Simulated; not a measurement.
# What r²SCAN and CCSD(T) cost for PN2H5S

PN2H5S (SMILES N=[PH](N)S) has 9 atoms, and is taken here as neutral and with spin multiplicity 1. A run at the CCSD(T)/def2-SVP level (89 basis functions) took 8.1 s, on 1 thread of an Arm Neoverse V1.

Neighbour distances include: P–S 2.13 Å, P–N 1.55 to 1.68 Å, S–H 1.35 Å, P–H 1.42 Å. Single points, run with an electronic-structure code. Each run used 1 thread of an Arm Neoverse V1.

| Method | Basis | Energy (hartree) | Correlation energy (hartree) | Wall time | Notes |
| --- | --- | --- | --- | --- | --- |
| MP2 | def2-TZVPP (216 functions) | −850.92822 | −0.76643 | 9.3 s | 12 frozen orbitals |
| CCSD(T) | def2-SVP (89 functions) | −850.40123 | −0.65904 | 8.1 s | 12 frozen orbitals |

No cost ratio is given, since the runs differ in settings.

Another geometry was used too. Neighbour distances include: P–S 2.11 Å, P–N 1.55 to 1.67 Å, S–H 1.33 Å, P–H 1.40 Å. Single point, computed with an electronic-structure code. Settings: def2-SVP (89 functions); no search from other starts. r²SCAN-D4 took 2.9 s on 1 thread of an Arm Neoverse V1. Result: energy −851.61945 hartree.

The CCSD(T)/def2-SVP run was launched with `dft run input.yaml --threads 1 --pin off --max-ram 2610MiB --events-out events.jsonl --progress --plain --runs-dir runs`.

Each time is the wall time of a single run on a shared host, where other jobs can slow it. The program was a development build of December 2026, and later builds may differ in speed. Unless noted, its times include a search for a lower state from other starts. The results hold for the settings shown, and need not be converged.
